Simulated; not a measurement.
# How long does PBE0 take for C14H4F6N4S4?

C14H4F6N4S4 (SMILES FC(F)(F)c1cnc(-c2cnc(-c3cnc(-c4cnc(C(F)(F)F)s4)s3)s2)s1) has 32 atoms, and is taken here as neutral and with spin multiplicity 3, which need not be its ground state. A run at the PBE0-D4/def2-TZVP level (916 basis functions) took 18 s, on one NVIDIA H100 GPU and 2 threads of an AMD EPYC 7R13 (Zen 3). Every run below took under a minute.

Neighbour distances include: C–S 1.73 to 1.76 Å, C–F 1.33 to 1.34 Å, C–N 1.30 to 1.36 Å, C–C 1.38 to 1.51 Å. Single points, run with an electronic-structure code. Settings: def2-TZVP (916 functions); unrestricted; no search from other starts; density fitting. Each one ran with one NVIDIA H100 GPU and 2 threads of an AMD EPYC 7R13 (Zen 3).
- PBE-D4 (started from an earlier run): 21 s; energy −2945.24299 hartree
- PBE0-D4: 18 s; energy −2945.34525 hartree

No ratio is drawn from the two times, since the runs differ in settings. A busy host probably lengthened the run of PBE-D4.

The PBE0-D4 run was launched with `dft run in.yaml --threads 2 --pin off --events-out ev --progress --plain --max-ram 32768MiB --backend cuda --devices 0, --max-vram 18GiB`.

Times are wall-clock times, each measured once on a host shared with other jobs, which makes it rough. Other jobs may have used the GPU too. The program was a development build of December 2026, and later builds may differ in speed. The results hold for the settings shown, and need not be converged.
